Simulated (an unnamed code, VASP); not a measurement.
# The cost of calculations on Mg2TeS

The system is a crystal of composition Mg2TeS. A run at the G₀W₀@r²SCAN level (4 atoms, 4×4×4 k mesh) needed 13 min in the unnamed code, on 2 threads of an Arm Neoverse V2.

Cell: 4 atoms, space group R3m, edges of 7.462 Å, angles of 33.3°, 27.86 Å³ per atom. Single points, run with the unnamed code. Settings: no spin polarisation.

| Method | Basis | k mesh | Gap (eV) | Pressure (GPa) | Largest force (eV/Å) | Wall time | Hardware | Notes |
| --- | --- | --- | --- | --- | --- | --- | --- | --- |
| PBE | PAW, 420 eV | 8×8×8 | 1.53 | 0.8 | 0.045 | 8.7 s | 2 threads, Arm Neoverse V2 | also forces, stress and bands on a path |
| r²SCAN | PAW, 500 eV | 6×6×6 | 2.09 | 0.0 | 0.002 | 10 s | 2 threads, Arm Neoverse V2 | also forces and stress |
| HSE06 | PAW, 420 eV | 4×4×4 | 2.34 | 0.0 | 0.001 | 54 s | 4 threads, Arm Neoverse N1 | also forces, stress and fields on a grid |
| HSE06 | PAW, 420 eV | 6×6×6 | 2.34 | −0.1 | 0.007 | 5.8 min | 4 threads, Arm Neoverse N1 | also forces, stress and bands on a path |
| G₀W₀@r²SCAN | PAW, 500 eV | 4×4×4 | 3.10 | – | – | 13 min | 2 threads, Arm Neoverse V2 | 419 empty bands; screening to 140 eV; contour deformation |

No ratio to PBE is drawn for the higher levels, since the runs differ in hardware or settings. The 3.10 eV of G₀W₀@r²SCAN is a quasiparticle gap; its starting point has 2.09 eV.

Starting cell: 4 atoms, space group R3m, edges of 7.506 Å, angles of 33.4°, 28.47 Å³ per atom. Relaxations of cell and atoms, run with the unnamed code. Settings: plane waves to 420 eV with PAW; no spin polarisation.

| Method | k mesh | Relaxed volume (Å³/atom) | Gap (eV) | Wall time | Hardware | Notes |
| --- | --- | --- | --- | --- | --- | --- |
| PBEsol | 7×7×7 | 27.55 | 1.40 | 11 s | 2 threads, AMD EPYC 9R45 (Zen 5) | also fields on a grid |
| PBE0 | 4×4×4 | 27.86 | 3.02 | 75 s | 1 × NVIDIA H100 + 2 threads, AMD EPYC 7R13 (Zen 3) |  |

No cost ratio is given, since the runs differ in hardware and settings.

The cell is the same as at the start just above. Single points, run with VASP 6.6.1. Settings: no spin polarisation.

| Method | Basis | k mesh | Gap (eV) | Pressure (GPa) | Largest force (eV/Å) | Notes |
| --- | --- | --- | --- | --- | --- | --- |
| PBEsol | PAW (Mg, S, Te), 600 eV | 7×7×7 | 1.37 | −1.3 | 0.040 | also forces and stress |
| r²SCAN | PAW (Mg, S, Te), 660 eV | 7×7×7 | 2.03 | −1.1 | 0.043 | also forces, stress and fields on a grid |
| G₀W₀@PBEsol | PAW (Mg_GW, S_GW, Te_GW), 500 eV | 4×4×4 | 2.71 | – | – | 348 bands; screening to 120 eV; PRECFOCK = Fast |
| evGW₀@PBEsol | PAW (Mg_GW, S_GW, Te_GW), 500 eV | 4×4×4 | 2.95 | – | – | 348 bands; screening to 120 eV; 4 iterations; PRECFOCK = Fast |

The 2.71 eV of G₀W₀@PBEsol is a quasiparticle gap; its starting point has 1.36 eV. r²SCAN includes a first step with PBE.

Starting cell: 4 atoms, space group R3m, edges of 7.510 Å, angles of 33.3°, 28.39 Å³ per atom. Relaxation of cell and atoms, computed with VASP 6.6.1. Settings: plane waves to 660 eV with PAW (Mg, S, Te); a 6×6×6 k mesh; no spin polarisation. r²SCAN result: relaxed volume 27.78 Å³/atom, gap 2.07 eV.

r²SCAN includes a first relaxation with PBE.

The G₀W₀@r²SCAN run was launched with `dft run input.yaml --threads 2 --pin off --max-ram 3686MiB --backend cpu --events-out ev --progress --plain --runs-dir out`.

Times are wall-clock times, each measured once on a shared host, where other jobs can slow it. Other jobs may have used the GPU too. The times of the unnamed code are those of a development build of December 2026. Gaps are read on the k mesh, which can miss the band edges. Results belong to these settings; their convergence is not shown here.
